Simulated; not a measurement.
# How long does r²SCAN take for C2HClN2S?

C2HClN2S (SMILES Clc1nncs1) has 7 atoms, and is taken here as neutral and with spin multiplicity 1. A run at the r²SCAN-D4/def2-SVP level (97 basis functions) finished in 1.1 s, on 2 threads of an Intel Xeon Platinum 8488C (Sapphire Rapids). Every run below took under ten seconds.

Neighbour distances include: C–Cl 1.68 Å, C–S 1.74 to 1.77 Å, N–N 1.32 Å, C–N 1.28 to 1.29 Å. Single points, computed with an electronic-structure code. Each one ran with 2 threads of an Intel Xeon Platinum 8488C (Sapphire Rapids).
- r²SCAN-D4 (def2-SVP, 97 functions; no search from other starts): 1.1 s; energy −1044.10134 hartree
- HF (STO-3G, 39 functions): 0.16 s; energy −1030.56900 hartree

No ratio is drawn from the two times, since the runs differ in settings.

The r²SCAN-D4/def2-SVP run was launched with `dft run input.yaml --threads 2 --pin off --max-ram 4350MiB --events-out events.jsonl --progress --plain --runs-dir runs`.

Times are wall-clock times, each measured once on a shared host, where other jobs can slow it. The times of the program are those of a development build of December 2026. Unless noted, its times include a search for a lower state from other starts. Results belong to these settings; their convergence is not shown here.
